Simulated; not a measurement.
# What PBE0 and CCSD(T) cost for CH2CuLiOSi

CH2CuLiOSi has 7 atoms, and is taken here as neutral and with spin multiplicity 1. A run at the CCSD(T)/def2-SVP level (96 basis functions) finished in 48 s, on 1 thread of an Intel Xeon at 2.5 GHz (Skylake/Cascade Lake). Every run below took under a minute.

Neighbour distances include: Cu–Si 2.56 Å, Cu–O 2.28 Å, Cu–C 1.98 Å, Si–O 1.67 Å. Single points, run with an electronic-structure code. Hardware for each run: 1 thread of an Intel Xeon at 2.5 GHz (Skylake/Cascade Lake).

| Method | Basis | Energy (hartree) | Correlation energy (hartree) | HOMO–LUMO gap (eV) | Dipole (D) | Wall time | Notes |
| --- | --- | --- | --- | --- | --- | --- | --- |
| PBE0 | def2-TZVPD (203 functions) | −2051.65328 | – | 3.64 | 5.82 | 32 s | also forces |
| MP2 | def2-TZVPP (215 functions) | −2050.72304 | −1.43539 | – | – | 28 s | 12 frozen orbitals |
| CCSD(T) | def2-SVP (96 functions) | −2049.63796 | −0.83000 | – | – | 48 s | 12 frozen orbitals |

No ratio to PBE0/def2-TZVPD is drawn for MP2/def2-TZVPP or CCSD(T)/def2-SVP, since the runs differ in settings.

The CCSD(T)/def2-SVP run was launched with `dft run input.yaml --threads 1 --pin off --max-ram 2610MiB --events-out events.jsonl --progress --plain --runs-dir runs`.

Times are wall-clock times, each measured once on a shared host, where other jobs can slow it. The program was a development build of December 2026, and later builds may differ in speed. Unless noted, its times include a search for a lower state from other starts. Results belong to these settings; their convergence is not shown here.
